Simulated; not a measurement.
# Timings for CH3NNaSe: HF and r²SCAN

CH3NNaSe has 7 atoms, and is taken here with a charge of −1 and with spin multiplicity 1. A run at the r²SCAN-D4/def2-SVPD level (123 basis functions) finished in 3.6 s, on 2 threads of an Arm Neoverse V1. Every run below took under ten seconds.

Neighbour distances include: Na–Se 2.44 Å, Na–N 2.44 Å, Na–C 2.76 Å, C–N 1.27 Å. Single points, run with an electronic-structure code. Hardware for each run: 2 threads of an Arm Neoverse V1.
- r²SCAN-D4 (def2-SVPD, 123 functions; no search from other starts): 3.6 s; energy −2658.04451 hartree
- HF (STO-3G, 40 functions): 0.20 s; energy −2626.02304 hartree

No cost ratio is given, since the runs differ in settings.

The r²SCAN-D4/def2-SVPD run was launched with `dft run input.yaml --threads 2 --pin off --max-ram 4350MiB --events-out events.jsonl --progress --plain --runs-dir runs`.

Each time is the wall time of a single run on a shared host, where other jobs can slow it. The program was a development build of December 2026, and later builds may differ in speed. Unless noted, its times include a search for a lower state from other starts. The results hold for the settings shown, and need not be converged.
